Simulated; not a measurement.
# C6Si4 at 10 levels of theory: results, times and hardware

C6Si4 has 10 atoms, and is taken here as neutral and with spin multiplicity 1. A run at the CCSD(T)/def2-SVP level (156 basis functions) took 26 s, on 4 threads of an Arm Neoverse V2, building on an earlier run. Every run below took under a minute.

Neighbour distances: Si–Si 2.33 Å, Si–C 1.79 to 1.92 Å, C–C 1.32 to 1.47 Å. Single points, run with an electronic-structure code. Settings: no search from other starts. Hardware for each run: 4 threads of an Arm Neoverse V2.

| Method | Basis | Energy (hartree) | Correlation energy (hartree) | HOMO–LUMO gap (eV) | Wall time | Notes |
| --- | --- | --- | --- | --- | --- | --- |
| BLYP-D4 | def2-TZVP (334 functions) | −1386.44392 | – | 1.33 | 4.8 s | started from an earlier run |
| PBE-D4 | def2-TZVP (334 functions) | −1385.62156 | – | 1.34 | 4.8 s | started from an earlier run |
| r²SCAN-D4 | def2-TZVP (334 functions) | −1386.21816 | – | 1.54 | 17 s | started from an earlier run |
| HF | 6-31G (106 functions) | −1382.35054 | – | 7.32 | 0.90 s |  |
| B3LYP-D4 | 6-31G (106 functions) | −1386.20774 | – | 2.47 | 1.8 s |  |
| CAM-B3LYP-D4 | def2-TZVP (334 functions) | −1386.31964 | – | 4.84 | 13 s | started from an earlier run |
| LC-ωPBE | def2-TZVP (334 functions) | −1385.79595 | – | 6.91 | 7.0 s | started from an earlier run |
| MP2 | def2-TZVP (334 functions) | −1384.01286 | −1.29611 | – | 10 s | 26 frozen orbitals; started from an earlier run |
| RPA@PBE | def2-TZVP (334 functions) | −1384.67055 | −2.08191 | – | 12 s | 26 frozen orbitals; started from an earlier run |
| CCSD(T) | def2-SVP (156 functions) | −1383.25035 | −1.18503 | – | 26 s | 26 frozen orbitals; started from an earlier run |

No ratio to PBE-D4/def2-TZVP is drawn for the higher levels, because of different settings or a start from an earlier run.

The CCSD(T)/def2-SVP run was launched with `dft run in.yaml --threads 4 --pin off --events-out ev --progress --plain --max-ram 4787MiB`.

Times are wall-clock times, each measured once on a host shared with other jobs, which makes it rough. The times of the program are those of a development build of December 2026. The results hold for the settings shown, and need not be converged.
